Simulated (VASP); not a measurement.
# FeNi3 at 3 levels of theory: results, times and hardware

The system is a crystal of composition FeNi3. A relaxation of cell and atoms at the r²SCAN level (4 atoms, 8×8×8 k mesh) took 29 min in VASP, with 1 MPI rank on an AMD EPYC (Zen 5).

Starting cell: 4 atoms, space group Fm-3m, edges of 3.946 Å, angles of 60°, 10.86 Å³ per atom. Relaxations of cell and atoms, run with VASP 6.6.1. Further output: populations. Settings: spin-polarised.
- LDA (plane waves to 600 eV with PAW (Fe, Ni); 6×6×6 mesh): 92 s with 1 MPI rank on an Intel Xeon; relaxed volume 10.30 Å³/atom, no gap, net moment 4.10 μB
- PBEsol (plane waves to 600 eV with PAW (Fe, Ni); 14×14×14 mesh): 9.4 min with 1 MPI rank on an Intel Xeon; relaxed volume 10.69 Å³/atom, no gap, net moment 4.36 μB
- r²SCAN (plane waves to 660 eV with PAW (Fe, Ni); 8×8×8 mesh): 29 min with 1 MPI rank on an AMD EPYC (Zen 5); relaxed volume 10.92 Å³/atom, no gap, net moment 4.83 μB

No ratio to LDA is drawn for r²SCAN, since the runs differ in hardware and settings. The time of r²SCAN includes a first relaxation with PBE, which took 11 min.

Each step of the r²SCAN run was launched with `mpirun -np 1 vasp_std > vasp.out`.

Times are wall-clock times, each measured once on a host shared with other jobs, which makes it rough. Results belong to these settings; their convergence is not shown here.
